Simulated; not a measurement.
# The cost of calculations on LiBeBSi

LiBeBSi (SMILES [Li-]1[Be][B]=[Si+]1) has 4 atoms, and is taken here as neutral and with spin multiplicity 1. A run at the r²SCAN-D4/def2-SVP level (50 basis functions) finished in 2.5 s, on 1 thread of an Intel Xeon at 2.5 GHz (Skylake/Cascade Lake).

Neighbour distances: B–Si 1.86 Å, Li–Si 2.50 Å, Be–B 1.68 Å, Li–Be 2.29 Å. Single points, run with an electronic-structure code. Each run used 1 thread of an Intel Xeon at 2.5 GHz (Skylake/Cascade Lake).

| Method | Basis | Energy (hartree) | Wall time | Notes |
| --- | --- | --- | --- | --- |
| r²SCAN-D4 | def2-SVP (50 functions) | −336.23258 | 2.5 s | no search from other starts |
| HF | STO-3G (24 functions) | −331.51152 | 0.55 s |  |

No cost ratio is given, since the runs differ in settings.

The r²SCAN-D4/def2-SVP run was launched with `dft run input.yaml --threads 1 --pin off --max-ram 2610MiB --events-out events.jsonl --progress --plain --runs-dir runs`.

Times are wall-clock times, each measured once on a host shared with other jobs, which makes it rough. The times of the program are those of a development build of December 2026. Unless noted, its times include a search for a lower state from other starts. Results belong to these settings; their convergence is not shown here.
